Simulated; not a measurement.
# What PBE and r²SCAN cost for Co2Al5

The system is a periodic cell of composition Co2Al5. A relaxation of cell and atoms at the r²SCAN level (28 atoms, 6×6×4 k mesh) took 3.2 min, on 4 threads of an Arm Neoverse V1. Every run below took under five minutes.

Starting cell: 28 atoms, space group P6_3/mmc, edges of 7.676, 7.676 and 7.588 Å, angles of 90°, 90° and 120°, 13.83 Å³ per atom. Relaxations of cell and atoms, run with an electronic-structure code. Settings: no spin polarisation.
- PBE (plane waves to 420 eV with PAW; 6×6×6 mesh): 1.8 min on 4 threads of an Arm Neoverse V2; relaxed volume 13.83 Å³/atom, no gap
- r²SCAN (plane waves to 500 eV with PAW; 6×6×4 mesh): 3.2 min on 4 threads of an Arm Neoverse V1; relaxed volume 13.48 Å³/atom, no gap

No cost ratio is given, since the runs differ in hardware and settings.

The r²SCAN run was launched with `dft run input.yaml --threads 4 --pin off --max-ram 8192MiB --backend cpu --events-out ev --progress --plain --runs-dir out`.

Times are wall-clock times, each measured once on a host shared with other jobs, which makes it rough. The times of the program are those of a development build of December 2026. Results belong to these settings; their convergence is not shown here.
